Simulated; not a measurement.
# How long does CCSD(T) take for GeN2H3?

GeN2H3 (SMILES [NH-][NH+]=[GeH]) has 6 atoms, and is taken here as neutral and with spin multiplicity 2. A run at the CCSD(T)/def2-SVP level (75 basis functions) took 29 s, on 1 thread of an Intel Xeon at 2.5 GHz (Skylake/Cascade Lake). Every run below took under a minute.

Neighbour distances: Ge–N 1.90 Å, N–N 1.31 Å, Ge–H 1.60 Å, N–H 1.03 Å. Single points, computed with an electronic-structure code. Settings: unrestricted. Each one ran with 1 thread of an Intel Xeon at 2.5 GHz (Skylake/Cascade Lake).

| Method | Basis | Energy (hartree) | Correlation energy (hartree) | Dipole (D) | Wall time | Notes |
| --- | --- | --- | --- | --- | --- | --- |
| PBE0 | def2-TZVPD (155 functions) | −2187.88470 | – | 2.37 | 16 s | also forces |
| MP2 | def2-TZVPP (152 functions) | −2186.60419 | −0.62524 | – | 20 s | 11 frozen orbitals |
| CCSD(T) | def2-SVP (75 functions) | −2186.15184 | −0.57067 | – | 29 s | 11 frozen orbitals |

No ratio to PBE0/def2-TZVPD is drawn for MP2/def2-TZVPP or CCSD(T)/def2-SVP, since the runs differ in settings.

Another geometry was used too. Neighbour distances: Ge–N 1.87 Å, N–N 1.31 Å, Ge–H 1.60 Å, N–H 1.02 to 1.03 Å. Single point, computed with an electronic-structure code. Settings: def2-SVP (75 functions); unrestricted; no search from other starts. r²SCAN-D4 took 6.0 s on 1 thread of an Intel Xeon at 2.5 GHz (Skylake/Cascade Lake). Result: energy −2187.81246 hartree.

The CCSD(T)/def2-SVP run was launched with `dft run input.yaml --threads 1 --pin off --max-ram 2610MiB --events-out events.jsonl --progress --plain --runs-dir runs`.

Times are wall-clock times, each measured once on a shared host, where other jobs can slow it. The times of the program are those of a development build of December 2026. Unless noted, its times include a search for a lower state from other starts. Results belong to these settings; their convergence is not shown here.
